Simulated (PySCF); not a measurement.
# How long does B3LYP take for CH4As?

CH4As (SMILES C[AsH-]) has 6 atoms, and is taken here with a charge of −1 and with spin multiplicity 1. A run at the B3LYP-D3(BJ)/ma-def2-TZVP level (111 basis functions) took 1.8 s in PySCF, on 1 thread of an Arm Neoverse V1. Every run below took under ten seconds.

Neighbour distances: C–As 2.04 Å, As–H 1.57 Å, C–H 1.11 to 1.12 Å. NMR calculation, computed with PySCF 2.14.0 (with in-house routines). Settings: pcSseg-1 (78 functions); density fitting. PBE0 took 2.2 s on 1 thread of an Arm Neoverse V1. Result: mean C shielding 179.1 ppm, mean H shielding 30.34 ppm, HOMO–LUMO gap 4.25 eV.

The geometry is the same as above. Single point, computed with PySCF 2.14.0 (with in-house routines). Settings: ma-def2-TZVP (111 functions); density fitting. B3LYP-D3(BJ) took 1.8 s on 1 thread of an Arm Neoverse V1. Result: energy −2276.45857 hartree, HOMO–LUMO gap 2.35 eV.

The highest filled level lies above zero in at least one run, where the extra charge is then held only by the finite basis.

Times are wall-clock times, each measured once on a host shared with other jobs, which makes it rough. The results hold for the settings shown, and need not be converged.
